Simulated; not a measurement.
# LiInSe2: results and run times by method

The system is a crystal of composition LiInSe2. A relaxation of cell and atoms at the r²SCAN level (8 atoms, 6×6×6 k mesh) needed 4.7 min, on 1 thread of an Arm Neoverse V1. Every run below took under five minutes.

Starting cell: 8 atoms, space group I-42d, edges of 7.244 Å, angles of 131.2°, 131.2° and 71.4°, 26.30 Å³ per atom. Relaxations of cell and atoms, run with an electronic-structure code. Settings: a 6×6×6 k mesh; no spin polarisation. Hardware for each run: 1 thread of an Arm Neoverse V1.
- PBE (plane waves to 420 eV with PAW): 2.6 min; relaxed volume 27.10 Å³/atom, gap 1.57 eV
- r²SCAN (plane waves to 500 eV with PAW): 4.7 min; relaxed volume 26.32 Å³/atom, gap 2.12 eV

No cost ratio is given, since the runs differ in settings.

The r²SCAN run was launched with `dft run input.yaml --threads 1 --pin off --max-ram 2560MiB --backend cpu --events-out ev --progress --plain --runs-dir out`.

Each time is the wall time of a single run on a host shared with other jobs, which makes it rough. The program was a development build of December 2026, and later builds may differ in speed. Gaps are read on the k mesh, which can miss the band edges. The results hold for the settings shown, and need not be converged.
